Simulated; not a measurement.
# Timings for C6H3NOSe: r²SCAN, CCSD(T) and more

C6H3NOSe (SMILES N#Cc1c[se]cc1C=O) has 12 atoms, and is taken here as neutral and with spin multiplicity 1. A run at the CCSD(T)/def2-SVP level (159 basis functions) needed 2.0 min, on 2 threads of an Arm Neoverse V2. Every run below took under five minutes.

Neighbour distances include: C–Se 1.85 Å, C–O 1.21 Å, C–N 1.17 Å, C–C 1.38 to 1.48 Å. Single points, computed with an electronic-structure code. Each one ran with 2 threads of an Arm Neoverse V2.

| Method | Basis | Energy (hartree) | Correlation energy (hartree) | Wall time | Notes |
| --- | --- | --- | --- | --- | --- |
| MP2 | def2-TZVPP (338 functions) | −2759.81312 | −1.61562 | 25 s | 17 frozen orbitals |
| CCSD(T) | def2-SVP (159 functions) | −2758.90647 | −1.41751 | 2.0 min | 17 frozen orbitals |

No ratio is drawn from the two times, since the runs differ in settings.

Another geometry was used too. Neighbour distances include: C–Se 1.84 to 1.85 Å, C–O 1.20 Å, C–N 1.15 Å, C–C 1.37 to 1.46 Å. Single point, run with an electronic-structure code. Settings: def2-SVP (159 functions); no search from other starts. r²SCAN-D4 took 4.5 s on 2 threads of an Arm Neoverse V2. Result: energy −2761.16447 hartree, HOMO–LUMO gap 3.33 eV.

The CCSD(T)/def2-SVP run was launched with `dft run input.yaml --threads 2 --pin off --max-ram 5220MiB --events-out events.jsonl --progress --plain --runs-dir runs`.

Each time is the wall time of a single run on a host shared with other jobs, which makes it rough. The times of the program are those of a development build of December 2026. Unless noted, its times include a search for a lower state from other starts. Results belong to these settings; their convergence is not shown here.
